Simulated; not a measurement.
# What r²SCAN and PBE0 cost for C4H11FOSi

C4H11FOSi (SMILES CCO[Si](C)(C)F) has 18 atoms, and is taken here as neutral and with spin multiplicity 3, which need not be its ground state. A run at the PBE0/def2-SVPD level (238 basis functions) finished in 38 s, on 4 threads of an Arm Neoverse V1. Every run below took under a minute.

Neighbour distances include: Si–F 1.64 Å, Si–O 1.66 Å, Si–C 1.85 to 1.86 Å, C–O 1.42 Å. Single point, run with an electronic-structure code. Settings: def2-SVPD (238 functions); unrestricted. PBE0 took 38 s on 4 threads of an Arm Neoverse V1. Result: energy −622.65263 hartree.

Another geometry was used too. Neighbour distances include: Si–F 1.63 Å, Si–O 1.61 Å, Si–C 1.89 to 1.90 Å, C–O 1.41 Å. Single point, computed with an electronic-structure code. Settings: def2-SVP (157 functions); unrestricted; no search from other starts. r²SCAN-D4 took 5.1 s on 4 threads of an Arm Neoverse V1. Result: energy −622.89709 hartree.

The PBE0/def2-SVPD run was launched with `dft run input.yaml --threads 4 --pin off --max-ram 7830MiB --events-out events.jsonl --progress --plain --runs-dir runs`.

Times are wall-clock times, each measured once on a shared host, where other jobs can slow it. The times of the program are those of a development build of December 2026. Unless noted, its times include a search for a lower state from other starts. Results belong to these settings; their convergence is not shown here.
